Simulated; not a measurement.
# Timings for GeSi2H4F: HF and r²SCAN

GeSi2H4F (SMILES [F][Ge](=[SiH2])[SiH2+]) has 8 atoms, and is taken here with a charge of +1 and with spin multiplicity 1. A run at the r²SCAN-D4/def2-SVP level (102 basis functions) finished in 0.88 s, on 2 threads of an Intel Xeon 6975P-C (Granite Rapids).

Neighbour distances: Ge–Si 2.57 Å, Ge–F 1.86 Å, Si–H 1.48 Å. Single points, run with an electronic-structure code. Each one ran with 2 threads of an Intel Xeon 6975P-C (Granite Rapids).

| Method | Basis | Energy (hartree) | HOMO–LUMO gap (eV) | Wall time | Notes |
| --- | --- | --- | --- | --- | --- |
| r²SCAN-D4 | def2-SVP (102 functions) | −2757.25147 | 1.86 | 0.88 s | no search from other starts |
| HF | STO-3G (45 functions) | −2723.03798 | – | 0.16 s |  |

No cost ratio is given, since the runs differ in settings.

The r²SCAN-D4/def2-SVP run was launched with `dft run input.yaml --threads 2 --pin off --max-ram 4350MiB --events-out events.jsonl --progress --plain --runs-dir runs`.

Each time is the wall time of a single run on a host shared with other jobs, which makes it rough. The program was a development build of December 2026, and later builds may differ in speed. Unless noted, its times include a search for a lower state from other starts. Results belong to these settings; their convergence is not shown here.
